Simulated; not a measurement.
The cost of calculations on AlPH4S

AlPH4S (SMILES [AlH2][S]P) has 7 atoms, and is taken here as neutral and with spin multiplicity 1. A run at the CCSD(T)/def2-TZVP level (135 basis functions) needed 23 s, on 1 thread of an Intel Xeon at 2.5 GHz (Skylake/Cascade Lake). Every run below took under a minute.

Neighbour distances: P–S 2.12 Å, Al–S 2.21 Å, P–H 1.42 Å, Al–H 1.54 Å. Single points, run with an electronic-structure code. Each one ran with 1 thread of an Intel Xeon at 2.5 GHz (Skylake/Cascade Lake).

Method     Basis                    Energy (hartree)  Wall time  Notes
r²SCAN-D4  def2-SVP (74 functions)  −984.00720        2.9 s      no search from other starts
HF         STO-3G (31 functions)    −971.43819        0.47 s

No ratio is drawn from the two times, since the runs differ in settings.

Another geometry was used too. Neighbour distances: P–S 2.16 Å, Al–S 2.22 Å, P–H 1.44 to 1.45 Å, Al–H 1.58 Å. Single point, run with an electronic-structure code. Settings: def2-TZVP (135 functions). CCSD(T) (15 frozen orbitals) took 23 s on 1 thread of an Intel Xeon at 2.5 GHz (Skylake/Cascade Lake). Result: energy −983.04486 hartree, correlation energy −0.47184 hartree.

The CCSD(T)/def2-TZVP run was launched with:
    dft run input.yaml --threads 1 --pin off --max-ram 2610MiB --events-out events.jsonl --progress --plain --runs-dir runs

Each time is the wall time of a single run on a host shared with other jobs, which makes it rough. The times of the program are those of a development build of December 2026. Unless noted, its times include a search for a lower state from other starts. Results belong to these settings; their convergence is not shown here.
